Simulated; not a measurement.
# How long does CCSD(T) take for C2H8S2Si?

C2H8S2Si (SMILES C[SiH](S)CS) has 13 atoms, and is taken here as neutral and with spin multiplicity 1. A run at the CCSD(T)/def2-TZVPP level (300 basis functions) took 5.3 min, on 4 threads of an Arm Neoverse V1.

Neighbour distances include: Si–S 2.15 Å, C–S 1.82 Å, Si–C 1.86 to 1.88 Å, S–H 1.34 Å. Single points, computed with an electronic-structure code. Hardware for each run: 4 threads of an Arm Neoverse V1.

| Method | Basis | Energy (hartree) | Correlation energy (hartree) | HOMO–LUMO gap (eV) | Dipole (D) | Wall time | Notes |
| --- | --- | --- | --- | --- | --- | --- | --- |
| PBE-D4 | def2-TZVPP (300 functions) | −1166.41864 | – | 4.87 | 0.54 | 3.7 s | also forces |
| r²SCAN-D4 | def2-TZVPP (300 functions) | −1166.89089 | – | 5.48 | 0.54 | 7.5 s | also forces |
| PBE0-D4 | def2-TZVPP (300 functions) | −1166.52990 | – | 6.97 | – | 5.5 s |  |
| ωB97M-V | def2-TZVPP (300 functions) | −1166.90077 | – | 10.84 | 0.50 | 18 s | also forces |
| ωB97X-V | def2-TZVPP (300 functions) | −1166.83205 | – | 11.32 | – | 12 s |  |
| B2PLYP | def2-TZVPP (300 functions) | −1166.56184 | – | – | – | 8.5 s | 17 frozen orbitals |
| MP2 | def2-QZVPP (564 functions) | −1165.43743 | −0.89902 | – | – | 36 s | 17 frozen orbitals |
| CCSD(T) | def2-TZVPP (300 functions) | −1165.44875 | −0.94574 | – | – | 5.3 min | 17 frozen orbitals |

With matching settings and hardware, r²SCAN-D4/def2-TZVPP took about 2.1 times as long as PBE-D4/def2-TZVPP, and ωB97M-V/def2-TZVPP about 4.8 times. No ratio to PBE-D4/def2-TZVPP is drawn for the other higher levels, since the runs differ in settings.

The CCSD(T)/def2-TZVPP run was launched with `dft run in.yaml --threads 4 --pin off --events-out ev --progress --plain --max-ram 10444MiB`.

Each time is the wall time of a single run on a host shared with other jobs, which makes it rough. The times of the program are those of a development build of December 2026. Unless noted, its times include a search for a lower state from other starts. Results belong to these settings; their convergence is not shown here.
